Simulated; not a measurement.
The cost of calculations on C2H6ClSi

C2H6ClSi (SMILES C[SiH2][CH]Cl) has 10 atoms, and is taken here as neutral and with spin multiplicity 2. A run at the r²SCAN-D4/def2-SVP level (94 basis functions) finished in 4.5 s, on 2 threads of an Intel Xeon at 2.5 GHz (Skylake/Cascade Lake). Every run below took under ten seconds.

Neighbour distances: C–Cl 1.69 Å, Si–C 1.86 to 1.90 Å, Si–H 1.47 Å, C–H 1.08 to 1.09 Å. Single points, computed with an electronic-structure code. Settings: unrestricted. Each one ran with 2 threads of an Intel Xeon at 2.5 GHz (Skylake/Cascade Lake).

Method     Basis                    Energy (hartree)  Wall time  Notes
r²SCAN-D4  def2-SVP (94 functions)  −829.06747        4.5 s      no search from other starts
HF         STO-3G (34 functions)    −818.46395        0.64 s

No ratio is drawn from the two times, since the runs differ in settings.

The r²SCAN-D4/def2-SVP run was launched with:
    dft run input.yaml --threads 2 --pin off --max-ram 4350MiB --events-out events.jsonl --progress --plain --runs-dir runs

Each time is the wall time of a single run on a host shared with other jobs, which makes it rough. The program was a development build of December 2026, and later builds may differ in speed. Unless noted, its times include a search for a lower state from other starts. The results hold for the settings shown, and need not be converged.
